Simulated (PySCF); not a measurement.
# C4H4FNO2: results and run times by method

C4H4FNO2 (SMILES COc1conc1F) has 12 atoms, and is taken here as neutral and with spin multiplicity 1. An NMR calculation at the PBE0/pcSseg-1 level (156 basis functions) took 12 s in PySCF, on 1 thread of an Arm Neoverse V2. Every run below took under a minute.

Neighbour distances include: N–O 1.36 Å, C–F 1.31 Å, C–O 1.33 to 1.40 Å, C–N 1.30 Å. TDDFT calculation with polarisability, computed with PySCF 2.14.0 (with in-house routines). Settings: def2-SVPD (201 functions); density fitting; continuum solvent, cyclohexane. CAM-B3LYP (6 singlets) took 32 s on 1 thread of an Arm Neoverse V2. Result: lowest singlet excitation 5.99 eV, HOMO–LUMO gap 9.11 eV.

The geometry is the same as above. NMR calculation, run with PySCF 2.14.0 (with in-house routines). Settings: pcSseg-1 (156 functions); density fitting; continuum solvent, cyclohexane. PBE0 took 12 s on 1 thread of an Arm Neoverse V2. Result: mean C shielding 56.4 ppm, mean H shielding 26.45 ppm, HOMO–LUMO gap 6.76 eV.

Times are wall-clock times, each measured once on a shared host, where other jobs can slow it. Results belong to these settings; their convergence is not shown here.
